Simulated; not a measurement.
# Zn36O35F: results and run times by method

The system is a supercell of composition Zn36O35F. A run at the HSE06 level (72 atoms, 1×1×1 k mesh) needed 7.8 min, on 8 threads of an Intel Xeon at 2.5 GHz (Skylake/Cascade Lake), building on an earlier run.

Cell: 72 atoms, edges of 9.840, 9.840 and 10.588 Å, angles of 90°, 90° and 120°, 12.33 Å³ per atom. Single points with forces, computed with an electronic-structure code. Settings: spin-polarised; total moment held.
- PBE (plane waves to 420 eV with PAW (an earlier set); 2×2×2 shifted mesh; started from an earlier run; also populations, field gradients and analysis of states): 4.5 min on 8 threads of an Intel Xeon at 2.5 GHz (Skylake/Cascade Lake); no gap, largest force 0.033 eV/Å, net moment 1.00 μB
- r²SCAN (plane waves to 500 eV with PAW (an earlier set); 2×2×2 shifted mesh): 8.2 min on 8 threads of an Intel Xeon at 2.5 GHz (Skylake/Cascade Lake); no gap, largest force 0.051 eV/Å, net moment 1.00 μB
- HSE06 (plane waves to 420 eV with PAW (an earlier set); 1×1×1 mesh; started from an earlier run; also populations, field gradients and analysis of states): 7.8 min on 8 threads of an Intel Xeon at 2.5 GHz (Skylake/Cascade Lake); gap 0.30 eV, largest force 0.082 eV/Å, net moment 1.00 μB
- HSE06 (plane waves to 420 eV with PAW (an earlier set); 1×1×1 mesh; started from an earlier run; also populations, field gradients and analysis of states): 41 s on one NVIDIA H100 GPU and 4 threads of an AMD EPYC 7R13 (Zen 3); gap 0.30 eV, largest force 0.082 eV/Å, net moment 1.00 μB

No ratio to PBE is drawn for r²SCAN, HSE06 (CPU) or HSE06 (GPU), since the runs differ in hardware or settings. At one k point in this cell, the results of HSE06 (CPU) and HSE06 (GPU) may be off.

The HSE06 (CPU) run was launched with `dft run input.yaml --threads 8 --pin off --max-ram 19783MiB --backend cpu --events-out ev --progress --plain --runs-dir out`.

Times are wall-clock times, each measured once on a host shared with other jobs, which makes it rough. Other jobs may have used the GPU too. The times of the program are those of a development build of December 2026. With spin, its times can include a search for a lower state. Gaps lie between the cell's highest filled and lowest empty level on the k mesh. The 1×1×1 mesh is coarse, and a denser one would cost more. The results hold for the settings shown, and need not be converged.
